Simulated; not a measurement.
# MgAlH2F: results and run times by method

MgAlH2F (SMILES [F][Mg][AlH2]) has 5 atoms, and is taken here as neutral and with spin multiplicity 1. A run at the CCSD(T)/def2-TZVPP level (133 basis functions) finished in 14 s, on 2 threads of an Arm Neoverse V1. Every run below took under a minute.

Neighbour distances: Mg–Al 2.71 Å, Mg–F 1.76 Å, Al–H 1.60 Å. Single points, run with an electronic-structure code. Settings: def2-TZVPP (133 functions). Each run used 2 threads of an Arm Neoverse V1.

| Method | Energy (hartree) | Correlation energy (hartree) | HOMO–LUMO gap (eV) | Wall time | Notes |
| --- | --- | --- | --- | --- | --- |
| PBE-D4 | −543.28700 | – | – | 1.0 s |  |
| r²SCAN-D4 | −543.54665 | – | – | 2.3 s |  |
| B3LYP-D4 | −543.69998 | – | – | 1.4 s |  |
| PBE0-D4 | −543.32855 | – | 4.40 | 1.2 s |  |
| ωB97M-V | −543.58474 | – | – | 5.5 s |  |
| CCSD(T) | −542.79896 | −0.56976 | – | 14 s | 7 frozen orbitals |

With matching settings and hardware, r²SCAN-D4 took about 2.3 times as long as PBE-D4, ωB97M-V about 5.5 times and CCSD(T) about 14 times.

The CCSD(T) run was launched with `dft run in.yaml --threads 2 --pin off --events-out ev --progress --plain --max-ram 4352MiB`.

Times are wall-clock times, each measured once on a host shared with other jobs, which makes it rough. The times of the program are those of a development build of December 2026. Unless noted, its times include a search for a lower state from other starts. Results belong to these settings; their convergence is not shown here.
